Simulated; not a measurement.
# C2H2NS at 6 levels of theory: results, times and hardware

C2H2NS has 6 atoms, and is taken here with a charge of +1 and with spin multiplicity 1. A run at the CCSD(T)/def2-TZVPP level (163 basis functions) finished in 28 s, on 2 threads of an Arm Neoverse V1. Every run below took under a minute.

Neighbour distances include: C–S 1.60 Å, C–N 1.14 Å, C–C 1.42 Å, N–H 1.01 Å. Single points, computed with an electronic-structure code. Settings: def2-TZVPP (163 functions). Hardware for each run: 2 threads of an Arm Neoverse V1.
- PBE-D4: 1.9 s; energy −529.73834 hartree
- r²SCAN-D4: 4.2 s; energy −529.95635 hartree
- B3LYP-D4: 2.2 s; energy −530.08589 hartree
- PBE0-D4: 2.1 s; energy −529.76507 hartree, HOMO–LUMO gap 3.32 eV
- ωB97M-V: 7.5 s; energy −529.99590 hartree
- CCSD(T) (8 frozen orbitals): 28 s; energy −529.31666 hartree, correlation energy −0.70880 hartree

On like hardware and at like settings, r²SCAN-D4 took about 2.1 times as long as PBE-D4, ωB97M-V about 3.9 times and CCSD(T) about 14 times.

The CCSD(T) run was launched with `dft run in.yaml --threads 2 --pin off --events-out ev --progress --plain --max-ram 4352MiB`.

Each time is the wall time of a single run on a host shared with other jobs, which makes it rough. The program was a development build of December 2026, and later builds may differ in speed. Unless noted, its times include a search for a lower state from other starts. Results belong to these settings; their convergence is not shown here.
